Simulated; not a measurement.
# CH2OSi2 at 2 levels of theory: results, times and hardware

CH2OSi2 (SMILES O=[SiH]C#[SiH]) has 6 atoms, and is taken here as neutral and with spin multiplicity 1. A run at the r²SCAN-D4/def2-SVP level (74 basis functions) needed 0.87 s, on 1 thread of an Intel Xeon 6975P-C (Granite Rapids).

Neighbour distances: Si–O 1.51 Å, Si–C 1.71 to 1.86 Å, Si–H 1.46 Å. Single points, computed with an electronic-structure code. Hardware for each run: 1 thread of an Intel Xeon 6975P-C (Granite Rapids).

| Method | Basis | Energy (hartree) | Wall time | Notes |
| --- | --- | --- | --- | --- |
| r²SCAN-D4 | def2-SVP (74 functions) | −692.98373 | 0.87 s | no search from other starts |
| HF | STO-3G (30 functions) | −683.29326 | 0.14 s |  |

No ratio is drawn from the two times, since the runs differ in settings.

The r²SCAN-D4/def2-SVP run was launched with `dft run input.yaml --threads 1 --pin off --max-ram 2610MiB --events-out events.jsonl --progress --plain --runs-dir runs`.

Times are wall-clock times, each measured once on a host shared with other jobs, which makes it rough. The program was a development build of December 2026, and later builds may differ in speed. Unless noted, its times include a search for a lower state from other starts. The results hold for the settings shown, and need not be converged.
